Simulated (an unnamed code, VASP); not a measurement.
# PdSO4: results and run times by method

The system is a crystal of composition PdSO4. A relaxation of cell and atoms at the r²SCAN+rVV10 level (6 atoms, 8×8×8 k mesh) needed 3.1 min in the unnamed code, on 2 threads of an Intel Xeon at 2.5 GHz (Skylake/Cascade Lake).

Starting cell: 6 atoms, space group I4, edges of 4.399 Å, angles of 113.7°, 113.7° and 101.2°, 10.76 Å³ per atom. Relaxation of cell and atoms, run with the unnamed code. Settings: plane waves to 500 eV with PAW; an 8×8×8 k mesh; no spin polarisation. r²SCAN+rVV10 took 3.1 min on 2 threads of an Intel Xeon at 2.5 GHz (Skylake/Cascade Lake). Result: relaxed volume 10.57 Å³/atom, gap 0.59 eV.

Starting cell: 6 atoms, space group P1, edges of 4.443, 4.493 and 4.491 Å, angles of 113.5°, 115.2° and 99.9°, 11.31 Å³ per atom. Relaxation of cell and atoms, computed with VASP 6.6.1. Settings: plane waves to 600 eV with PAW (O, Pd, S); a 6×6×6 k mesh; no spin polarisation; PBEsol. Result: relaxed volume 10.71 Å³/atom, gap 0.39 eV.

The r²SCAN+rVV10 run was launched with `dft run input.yaml --threads 2 --pin off --max-ram 2211MiB --backend cpu --events-out ev --progress --plain --runs-dir out`.

Each time is the wall time of a single run on a host shared with other jobs, which makes it rough. The unnamed code was a development build of December 2026, and later builds may differ in speed. Gaps are read on the k mesh, which can miss the band edges. The results hold for the settings shown, and need not be converged.
